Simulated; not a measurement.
# What PBE and MP2 cost for C8H22Al2O2

C8H22Al2O2 has 34 atoms, and is taken here as neutral and with spin multiplicity 1. A run at the MP2/def2-SVP level (286 basis functions) took 9.5 s, on 4 threads of an Arm Neoverse V2, building on an earlier run. Every run below took under a minute.

Neighbour distances include: Al–Al 2.86 Å, Al–O 1.88 Å, Al–C 1.97 Å, C–C 1.54 Å. Single points, computed with an electronic-structure code. Settings: no search from other starts. Each run used 4 threads of an Arm Neoverse V2.
- PBE-D4 (def2-SVP, 286 functions; started from an earlier run): 5.5 s; energy −952.23479 hartree, HOMO–LUMO gap 5.01 eV
- r²SCAN-D4 (def2-TZVP, 516 functions; started from an earlier run): 20 s; energy −953.49242 hartree, HOMO–LUMO gap 5.50 eV
- HF (STO-3G, 90 functions): 0.65 s; energy −938.10634 hartree, HOMO–LUMO gap 18.77 eV
- PBE0-D4 (def2-SVP, 286 functions; started from an earlier run): 10 s; energy −952.36283 hartree, HOMO–LUMO gap 7.17 eV
- MP2 (def2-SVP, 286 functions; 20 frozen orbitals; started from an earlier run): 9.5 s; energy −950.70677 hartree, correlation energy −1.67476 hartree

No ratio to PBE-D4/def2-SVP is drawn for r²SCAN-D4/def2-TZVP, PBE0-D4/def2-SVP or MP2/def2-SVP, because of different settings or a start from an earlier run.

The MP2/def2-SVP run was launched with `dft run in.yaml --threads 4 --pin off --events-out ev --progress --plain --max-ram 6963MiB`.

Each time is the wall time of a single run on a shared host, where other jobs can slow it. The program was a development build of December 2026, and later builds may differ in speed. Results belong to these settings; their convergence is not shown here.
